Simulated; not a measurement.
# Si2NH5: results and run times by method

Si2NH5 has 8 atoms, and is taken here as neutral and with spin multiplicity 1. A run at the CCSD(T)/def2-TZVPP level (185 basis functions) needed 25 s, on 2 threads of an Arm Neoverse V2. Every run below took under a minute.

Neighbour distances: Si–N 1.55 Å, Si–H 1.48 to 1.49 Å, N–H 1.00 Å. No bond of normal length joins SiNH and SiH4, which come within 3.18 Å. Single points, computed with an electronic-structure code. Settings: def2-TZVPP (185 functions). Each one ran with 2 threads of an Arm Neoverse V2.
- PBE-D4: 1.6 s; energy −636.37369 hartree
- r²SCAN-D4: 3.1 s; energy −636.65228 hartree
- B3LYP-D4: 2.3 s; energy −636.80366 hartree
- PBE0-D4: 2.2 s; energy −636.42804 hartree, HOMO–LUMO gap 6.82 eV
- ωB97M-V: 6.5 s; energy −636.67378 hartree
- CCSD(T) (11 frozen orbitals): 25 s; energy −635.74404 hartree, correlation energy −0.51529 hartree

At the same numerical settings on the same kind of machine, r²SCAN-D4 took about 2.0 times as long as PBE-D4, ωB97M-V about 4.2 times and CCSD(T) about 16 times.

The CCSD(T) run was launched with `dft run in.yaml --threads 2 --pin off --events-out ev --progress --plain --max-ram 4352MiB`.

Times are wall-clock times, each measured once on a shared host, where other jobs can slow it. The times of the program are those of a development build of December 2026. Unless noted, its times include a search for a lower state from other starts. Results belong to these settings; their convergence is not shown here.
